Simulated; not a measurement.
# The cost of calculations on GaTeI7

The system is a crystal of composition GaTeI7. A run at the HSE06 level (18 atoms, 2×2×2 k mesh) needed 2.4 min, on one NVIDIA H100 GPU and 4 threads of an AMD EPYC 7R13 (Zen 3).

Cell: 18 atoms, space group Pc, edges of 7.195, 7.120 and 16.125 Å, angles of 90°, 102.5° and 90°, 44.80 Å³ per atom. Single points with forces, stress and bands on a path, computed with an electronic-structure code. Settings: no spin polarisation. Hardware for each run: one NVIDIA H100 GPU and 4 threads of an AMD EPYC 7R13 (Zen 3).
- PBE (plane waves to 420 eV with PAW; 4×4×2 mesh): 10 s; gap 1.69 eV, pressure 1.3 GPa, largest force 0.228 eV/Å
- r²SCAN (plane waves to 500 eV with PAW; 4×4×2 mesh; also fields on a grid): 9.7 s; gap 1.93 eV, pressure 0.6 GPa, largest force 0.032 eV/Å
- HSE06 (plane waves to 420 eV with PAW; 2×2×2 mesh): 2.4 min; gap 2.44 eV, pressure 0.4 GPa, largest force 0.316 eV/Å
- PBE0 (plane waves to 420 eV with PAW; 2×2×2 mesh): 2.6 min; gap 3.13 eV, pressure 0.4 GPa, largest force 0.346 eV/Å

No ratio to PBE is drawn for r²SCAN, HSE06 or PBE0, since the runs differ in settings.

Starting cell: 18 atoms, space group Pc, edges of 7.156, 7.083 and 16.053 Å, angles of 90°, 102.5° and 90°, 44.13 Å³ per atom. Relaxation of cell and atoms, run with an electronic-structure code. Further output: fields on a grid. Settings: plane waves to 500 eV with PAW; a 4×4×2 k mesh; no spin polarisation. r²SCAN+rVV10 took 58 s on one NVIDIA H100 GPU and 4 threads of an AMD EPYC 7R13 (Zen 3). Result: relaxed volume 44.80 Å³/atom, gap 1.91 eV.

Times are wall-clock times, each measured once on a host shared with other jobs, which makes it rough. Other jobs may have used the GPU too. The times of the program are those of a development build of December 2026. Gaps are read on the k mesh, which can miss the band edges. The results hold for the settings shown, and need not be converged.
